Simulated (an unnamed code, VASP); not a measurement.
# Timings for CrCoSi: PBE and r²SCAN

The system is a crystal of composition CrCoSi. A run at the r²SCAN level (12 atoms, 6×9×5 k mesh) took 50 min in VASP, with 1 MPI rank on an Intel Xeon (Emerald Rapids).

Cell: 12 atoms, space group Pnma, edges of 5.748, 3.603 and 6.719 Å, angles of 90°, 11.60 Å³ per atom. Single point with forces, stress, bands on a path, DOS, populations and fields on a grid, run with the unnamed code. Settings: plane waves to 420 eV with PAW; an 8×10×6 k mesh; spin-polarised; started from an earlier run; PBE. Result: no gap, pressure 0.0 GPa, largest force 0.010 eV/Å, net moment 4.07 μB.

Another cell: 12 atoms, space group Pnma, edges of 5.910, 3.570 and 6.806 Å, angles of 90°, 11.97 Å³ per atom. Single point with forces and stress, run with VASP 6.6.1. Settings: plane waves to 660 eV with PAW (Co, Cr_pv, Si); a 6×9×5 k mesh; no spin polarisation. r²SCAN took 50 min with 1 MPI rank on an Intel Xeon (Emerald Rapids). Result: no gap, pressure −13.2 GPa, largest force 0.288 eV/Å.

The time of r²SCAN includes a first step with PBE, which took 13 min.

Each step of the r²SCAN run was launched with `mpirun -np 1 vasp_std > vasp.out`.

Times are wall-clock times, each measured once on a host shared with other jobs, which makes it rough. The results hold for the settings shown, and need not be converged.
